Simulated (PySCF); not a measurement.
# BiHO2 at 2 levels of theory: results, times and hardware

BiHO2 has 4 atoms, and is taken here as neutral and with spin multiplicity 1. A run at the ωB97X level (59 basis functions) finished in 1.7 s in PySCF, on 2 threads of an Arm Neoverse V1, building on an earlier run. Every run below took under ten seconds.

Neighbour distances: Bi–O 1.92 to 2.10 Å, O–H 0.97 Å. Single points with forces, computed with PySCF 2.14.0. Settings: Bi def2-SVP with ECP60, O def2-SVP, H def2-SVP (59 functions); density fitting; started from an earlier run. Each run used 2 threads of an Arm Neoverse V1.

| Method | Energy (hartree) | HOMO–LUMO gap (eV) | Dipole (D) | Wall time |
| --- | --- | --- | --- | --- |
| revPBE | −365.55863 | 2.23 | 5.21 | 1.6 s |
| ωB97X | −365.50023 | 8.57 | 6.00 | 1.7 s |

No ratio is drawn from the two times, because of a start from an earlier run.

The ωB97X run was launched with `OMP_NUM_THREADS=2 python run.py`.

Each time is the wall time of a single run on a host shared with other jobs, which makes it rough. The results hold for the settings shown, and need not be converged.
